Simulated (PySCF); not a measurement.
# Timings for C4H12B2ClO: PBE, B3LYP and more

C4H12B2ClO (SMILES [BH3-]CBOC(C)CCl) has 20 atoms, and is taken here with a charge of −1 and with spin multiplicity 1. A run at the B3LYP-D3(BJ)/pcseg-1 level (176 basis functions) needed 11 s in PySCF, on 1 thread of an Arm Neoverse V1. Every run below took under a minute.

Neighbour distances include: C–Cl 1.80 Å, C–O 1.40 Å, B–O 1.39 Å, C–C 1.52 Å. Single points, computed with PySCF 2.14.0 (with in-house routines). Settings: density fitting. Each run used 1 thread of an Arm Neoverse V1.
- PBE-D3(BJ) (def2-SV(P), 140 functions; continuum solvent, ethanol): 21 s; energy −743.97914 hartree, HOMO–LUMO gap 5.46 eV
- B3LYP-D3(BJ) (pcseg-1, 176 functions; continuum solvent, acetonitrile): 11 s; energy −744.92576 hartree, HOMO–LUMO gap 7.08 eV
- ωB97X-D3(BJ) (ma-def2-SVP, 208 functions): 16 s; energy −744.67653 hartree, HOMO–LUMO gap 8.78 eV

No ratio to PBE-D3(BJ)/def2-SV(P) is drawn for B3LYP-D3(BJ)/pcseg-1 or ωB97X-D3(BJ)/ma-def2-SVP, since the runs differ in settings.

Each time is the wall time of a single run on a host shared with other jobs, which makes it rough. Results belong to these settings; their convergence is not shown here.
